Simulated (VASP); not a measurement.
# Timings for NaTaS3: PBEsol and r²SCAN

The system is a crystal of composition NaTaS3. A relaxation of cell and atoms at the r²SCAN level (5 atoms, 6×6×6 k mesh) took 4.2 min in VASP, with 1 MPI rank on an Intel Xeon 6975P-C (Granite Rapids). Every run below took under five minutes.

Starting cell: 5 atoms, space group Pm-3m, edges of 4.980 Å, angles of 90°, 24.70 Å³ per atom. Relaxation of cell and atoms, computed with VASP 6.6.1. Settings: plane waves to 600 eV with PAW (Na_pv, S, Ta_pv); a 4×4×4 k mesh; no spin polarisation. PBEsol took 32 s with 1 MPI rank on an Intel Xeon 6975P-C (Granite Rapids). Result: relaxed volume 21.80 Å³/atom, no gap.

Starting cell: 5 atoms, space group Pm-3m, edges of 4.346 Å, angles of 90°, 16.42 Å³ per atom. Relaxation of cell and atoms, computed with VASP 6.6.1. Settings: plane waves to 600 eV with PAW (Na_pv, S, Ta_pv); a 6×6×6 k mesh; no spin polarisation. r²SCAN took 4.2 min with 1 MPI rank on an Intel Xeon 6975P-C (Granite Rapids). Result: relaxed volume 22.25 Å³/atom, no gap.

The time of r²SCAN includes a first step with PBE, which took 11 s.

Each step of the r²SCAN run was launched with `mpirun -np 1 vasp_std > vasp.out`.

Times are wall-clock times, each measured once on a host shared with other jobs, which makes it rough. Results belong to these settings; their convergence is not shown here.
